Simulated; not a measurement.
# C2H10O2Si2W: results and run times by method

C2H10O2Si2W has 17 atoms, and is taken here as neutral and with spin multiplicity 3, which need not be its ground state. A run at the PBE0-D4/def2-TZVP level (298 basis functions) needed 4.8 min, on 4 threads of an Arm Neoverse V2. Every run below took under five minutes.

Neighbour distances include: W–O 1.72 Å, W–C 2.10 Å, Si–C 1.89 Å, Si–H 1.49 to 1.50 Å. Single points, run with an electronic-structure code. Settings: def2-TZVP (298 functions); unrestricted; no search from other starts; core potential. Each one ran with 4 threads of an Arm Neoverse V2.
- PBE-D4 (started from an earlier run): 15 s; energy −878.34337 hartree
- r²SCAN-D4 (started from an earlier run): 55 s; energy −878.71966 hartree
- PBE0-D4: 4.8 min; energy −878.32921 hartree

No ratio to PBE-D4 is drawn for r²SCAN-D4 or PBE0-D4, because of different settings or a start from an earlier run.

The PBE0-D4 run was launched with `dft run in.yaml --threads 4 --pin off --events-out ev --progress --plain --max-ram 4787MiB`.

Times are wall-clock times, each measured once on a shared host, where other jobs can slow it. The program was a development build of December 2026, and later builds may differ in speed. Results belong to these settings; their convergence is not shown here.
